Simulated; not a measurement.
C2H7AlN: results and run times by method

C2H7AlN (SMILES C[C+](N)[AlH2]) has 11 atoms, and is taken here with a charge of +1 and with spin multiplicity 1. A geometry optimisation at the B3LYP-D4/def2-SVP level (95 basis functions) took 34 s, on 2 threads of an Arm Neoverse N1. Every run below took under five minutes.

Neighbour distances at the start include: Al–C 2.09 Å, C–N 1.29 Å, C–C 1.46 Å, Al–H 1.53 to 1.54 Å. Geometry optimisation, run with an electronic-structure code. Settings: def2-SVP (95 functions). B3LYP-D4 took 34 s on 2 threads of an Arm Neoverse N1. Result: energy −377.19680 hartree.

Neighbour distances at the start include: Al–C 2.08 Å, C–N 1.30 Å, C–C 1.48 Å, Al–H 1.58 to 1.59 Å. Geometry optimisation, computed with an electronic-structure code. Settings: def2-TZVP (172 functions). r²SCAN-D4 took 88 s on 1 thread of an Arm Neoverse V1. Result: energy −377.28195 hartree.

The B3LYP-D4/def2-SVP run was launched with:
    dft run input.yaml --threads 2 --pin off --max-ram 3072MiB --backend cpu --events-out ev --progress --plain --runs-dir out

Each time is the wall time of a single run on a host shared with other jobs, which makes it rough. The program was a development build of December 2026, and later builds may differ in speed. Unless noted, its times include a search for a lower state from other starts. The results hold for the settings shown, and need not be converged.
